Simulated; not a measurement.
# How long does HSE06 take for LaCuO2?

The system is a crystal of composition LaCuO2. A run at the HSE06 level (4 atoms, 6×6×6 k mesh) needed 2.9 min, on 2 threads of an Arm Neoverse V2. Every run below took under five minutes.

Cell: 4 atoms, space group R-3m, edges of 5.080 Å, angles of 42.6°, 13.61 Å³ per atom. Single points with forces, stress and bands on a path, computed with an electronic-structure code. Settings: no spin polarisation. Each run used 2 threads of an Arm Neoverse V2.
- PBE (plane waves to 420 eV with PAW; 8×8×8 mesh): 3.3 s; gap 1.18 eV, pressure 2.5 GPa, largest force 0.043 eV/Å
- r²SCAN (plane waves to 500 eV with PAW; 8×8×8 mesh): 8.7 s; gap 1.65 eV, pressure 0.0 GPa, largest force 0.003 eV/Å
- HSE06 (plane waves to 420 eV with PAW; 6×6×6 mesh): 2.9 min; gap 3.06 eV, pressure −0.2 GPa, largest force 0.305 eV/Å

No ratio to PBE is drawn for r²SCAN or HSE06, since the runs differ in settings.

The HSE06 run was launched with `dft run input.yaml --threads 2 --pin off --max-ram 2211MiB --backend cpu --events-out ev --progress --plain --runs-dir out`.

Each time is the wall time of a single run on a shared host, where other jobs can slow it. The program was a development build of December 2026, and later builds may differ in speed. Gaps are read on the k mesh, which can miss the band edges. The results hold for the settings shown, and need not be converged.
